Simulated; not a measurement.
# Timings for AlSi2H4F: r²SCAN and PBE0

AlSi2H4F (SMILES [F][Al+][SiH-][SiH3]) has 8 atoms, and is taken here as neutral and with spin multiplicity 3, which need not be its ground state. A run at the PBE0/def2-TZVPD level (205 basis functions) needed 66 s, on 1 thread of an Intel Xeon at 2.5 GHz (Skylake/Cascade Lake).

Neighbour distances: Si–Si 2.46 Å, Al–Si 2.35 Å, Al–F 1.68 Å, Si–H 1.50 to 1.59 Å. Single point, run with an electronic-structure code. Settings: def2-TZVPD (205 functions); unrestricted. PBE0 took 66 s on 1 thread of an Intel Xeon at 2.5 GHz (Skylake/Cascade Lake). Result: energy −923.19555 hartree.

Another geometry was used too. Neighbour distances: Si–Si 2.34 Å, Al–Si 2.37 Å, Al–F 1.67 Å, Si–H 1.47 to 1.54 Å. Single point, computed with an electronic-structure code. Settings: def2-SVP (88 functions); unrestricted; no search from other starts. r²SCAN-D4 took 11 s on 1 thread of an Intel Xeon at 2.5 GHz (Skylake/Cascade Lake). Result: energy −923.13218 hartree.

The PBE0/def2-TZVPD run was launched with `dft run input.yaml --threads 1 --pin off --max-ram 2610MiB --events-out events.jsonl --progress --plain --runs-dir runs`.

Each time is the wall time of a single run on a host shared with other jobs, which makes it rough. The program was a development build of December 2026, and later builds may differ in speed. Unless noted, its times include a search for a lower state from other starts. The results hold for the settings shown, and need not be converged.
